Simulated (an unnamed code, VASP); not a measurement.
# How long does HSE06 take for Sc2Zn30S32?

The system is a supercell of composition Sc2Zn30S32. A run at the HSE06 level (64 atoms, 1×1×1 shifted k mesh) needed 41 s in the unnamed code, on one NVIDIA H100 GPU and 4 threads of an AMD EPYC 7R13 (Zen 3).

Cell: 64 atoms, edges of 10.713 Å, angles of 90°, 19.21 Å³ per atom. Single point with forces, populations and analysis of states, run with the unnamed code. Settings: plane waves to 420 eV with PAW; a 1×1×1 shifted k mesh; no spin polarisation; symmetry off. HSE06 took 41 s on one NVIDIA H100 GPU and 4 threads of an AMD EPYC 7R13 (Zen 3). Result: gap 1.94 eV, largest force 0.164 eV/Å.

Cell: 64 atoms, edges of 10.713 Å, angles of 90°, 19.21 Å³ per atom. Its atoms' positions may differ from those above. Single point with forces and stress, computed with VASP 6.6.1. Settings: plane waves to 400 eV with PAW (S, Sc_sv, Zn); a 1×1×1 shifted k mesh; no spin polarisation; symmetry off; PBEsol. Result: no gap, pressure 1.5 GPa, largest force 0.053 eV/Å.

The HSE06 run was launched with `dft run in.yaml --threads 4 --pin off --max-ram 61750MiB --runs-dir r --events-out ev --progress --plain --backend cuda --devices 0, --max-vram 37GiB`.

Each time is the wall time of a single run on a shared host, where other jobs can slow it. Other jobs may have used the GPU too. The unnamed code was a development build of December 2026, and later builds may differ in speed. Gaps lie between the cell's highest filled and lowest empty level on the k mesh. The 1×1×1 mesh is coarse, and a denser one would cost more. The results hold for the settings shown, and need not be converged.
